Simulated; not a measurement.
# C3H10N: results and run times by method

C3H10N (SMILES CC(C)[NH3+]) has 14 atoms, and is taken here with a charge of +1 and with spin multiplicity 3, which need not be its ground state. A run at the PBE0/def2-TZVPD level (238 basis functions) took 25 s, on 2 threads of an Intel Xeon Platinum 8375C (Ice Lake). Every run below took under a minute.

Neighbour distances: C–N 1.56 Å, C–C 1.53 Å, N–H 1.04 Å, C–H 1.11 Å. Single point, run with an electronic-structure code. Settings: def2-TZVPD (238 functions); unrestricted. PBE0 took 25 s on 2 threads of an Intel Xeon Platinum 8375C (Ice Lake). Result: energy −174.38107 hartree.

Another geometry was used too. Neighbour distances: C–N 1.51 Å, C–C 1.52 Å, N–H 1.03 Å, C–H 1.09 Å. Single point, computed with an electronic-structure code. Settings: def2-SVP (106 functions); unrestricted; no search from other starts. r²SCAN-D4 took 3.3 s on 2 threads of an Intel Xeon Platinum 8375C (Ice Lake). Result: energy −174.27668 hartree.

The PBE0/def2-TZVPD run was launched with `dft run input.yaml --threads 2 --pin off --max-ram 4350MiB --events-out events.jsonl --progress --plain --runs-dir runs`.

Times are wall-clock times, each measured once on a host shared with other jobs, which makes it rough. The program was a development build of December 2026, and later builds may differ in speed. Unless noted, its times include a search for a lower state from other starts. Results belong to these settings; their convergence is not shown here.
